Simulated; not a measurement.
# FeCl2 at 4 levels of theory: results, times and hardware

FeCl2 has 3 atoms, and is taken here with a charge of −1 and with spin multiplicity 4, which need not be its ground state. A run at the CCSD(T)/def2-TZVPD level (140 basis functions) needed 14 s, on 4 threads of an Arm Neoverse V2, building on an earlier run. Every run below took under a minute.

Neighbour distances: Fe–Cl 2.12 Å. Single points, run with an electronic-structure code. Settings: def2-TZVPD (140 functions); unrestricted. Each one ran with 4 threads of an Arm Neoverse V2.
- PBE-D4 (no search from other starts; started from an earlier run): 6.0 s; energy −2183.73806 hartree
- r²SCAN-D4 (no search from other starts; started from an earlier run): 11 s; energy −2184.26890 hartree
- PBE0-D4: 31 s; energy −2183.81638 hartree
- CCSD(T) (15 frozen orbitals; no search from other starts; started from an earlier run): 14 s; energy −2182.51809 hartree, correlation energy −0.90281 hartree

No ratio to PBE-D4 is drawn for r²SCAN-D4, PBE0-D4 or CCSD(T), because of different settings or a start from an earlier run. The highest filled level lies above zero in at least one run, where the extra charge is then held only by the finite basis. ⟨S²⟩ of the unrestricted determinant reaches 4.44, against 3.75 for a pure spin state. The T1 diagnostic reaches 0.056, so coupled cluster is less dependable here than usual.

The CCSD(T) run was launched with `dft run in.yaml --threads 4 --pin off --events-out ev --progress --plain --max-ram 3916MiB`.

Times are wall-clock times, each measured once on a host shared with other jobs, which makes it rough. The times of the program are those of a development build of December 2026. Unless noted, its times include a search for a lower state from other starts. Results belong to these settings; their convergence is not shown here.
